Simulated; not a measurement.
# Timings for C9H7N: PBE, B2PLYP and more

C9H7N has 17 atoms, and is taken here with a charge of −1 and with spin multiplicity 2. A run at the B2PLYP/def2-TZVPPD level took 8.2 min, on 8 threads of an Intel Xeon at 2.5 GHz (Skylake/Cascade Lake). Every run below took under ten minutes.

Neighbour distances: C–N 1.34 to 1.36 Å, C–C 1.38 to 1.44 Å, C–H 1.09 Å. Single points, run with an electronic-structure code. Settings: def2-TZVPPD; unrestricted. Each run used 8 threads of an Intel Xeon at 2.5 GHz (Skylake/Cascade Lake).

| Method | Energy (hartree) | Wall time | Notes |
| --- | --- | --- | --- |
| LDA | −398.46884 | 1.8 min |  |
| PBE-D4 | −401.59606 | 3.0 min |  |
| r²SCAN-D4 | −401.85968 | 2.5 min |  |
| B3LYP-D4 | −402.12210 | 2.6 min |  |
| PBE0-D4 | −401.62025 | 2.0 min |  |
| ωB97M-V | −401.92340 | 5.2 min |  |
| B2PLYP | −401.73150 | 8.2 min | 10 frozen orbitals |

No ratio to PBE-D4 is drawn for the higher levels, because of searches for a lower state.

The B2PLYP run was launched with `dft run input.yaml --threads 8 --pin off --max-ram 22528MiB --backend cpu --events-out ev --progress --plain --runs-dir out`.

Times are wall-clock times, each measured once on a shared host, where other jobs can slow it. The program was a development build of December 2026, and later builds may differ in speed. Unless noted, its times include a search for a lower state from other starts. Results belong to these settings; their convergence is not shown here.
